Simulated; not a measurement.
# How long does PBE-QIDH take for C14H14N2O2Ti?

C14H14N2O2Ti has 33 atoms, and is taken here with a charge of −1 and with spin multiplicity 2. A run at the PBE-QIDH/def2-TZVP level (687 basis functions) needed 14 s, on one NVIDIA H100 GPU and 2 threads of an AMD EPYC 7R13 (Zen 3), building on an earlier run. Every run below took under a minute.

Neighbour distances include: Ti–N 1.96 Å, Ti–C 2.37 to 2.44 Å, C–O 1.19 Å, C–N 1.21 Å. Single points, computed with an electronic-structure code. Settings: def2-TZVP (687 functions); unrestricted; no search from other starts; density fitting. Each run used one NVIDIA H100 GPU and 2 threads of an AMD EPYC 7R13 (Zen 3).
- PBE-D4 (started from an earlier run): 6.5 s; energy −1650.70924 hartree
- PBE0-D4: 10 s; energy −1650.75588 hartree
- PBE-QIDH (23 frozen orbitals; started from an earlier run): 14 s; energy −1650.46008 hartree

No ratio to PBE-D4 is drawn for PBE0-D4 or PBE-QIDH, because of different settings or a start from an earlier run. The highest filled level lies above zero in at least one run, where the extra charge is then held only by the finite basis.

The PBE-QIDH run was launched with `dft run in.yaml --threads 2 --pin off --events-out ev --progress --plain --max-ram 22528MiB --backend cuda --devices 0, --max-vram 18GiB`.

Each time is the wall time of a single run on a host shared with other jobs, which makes it rough. Other jobs may have used the GPU too. The program was a development build of December 2026, and later builds may differ in speed. The results hold for the settings shown, and need not be converged.
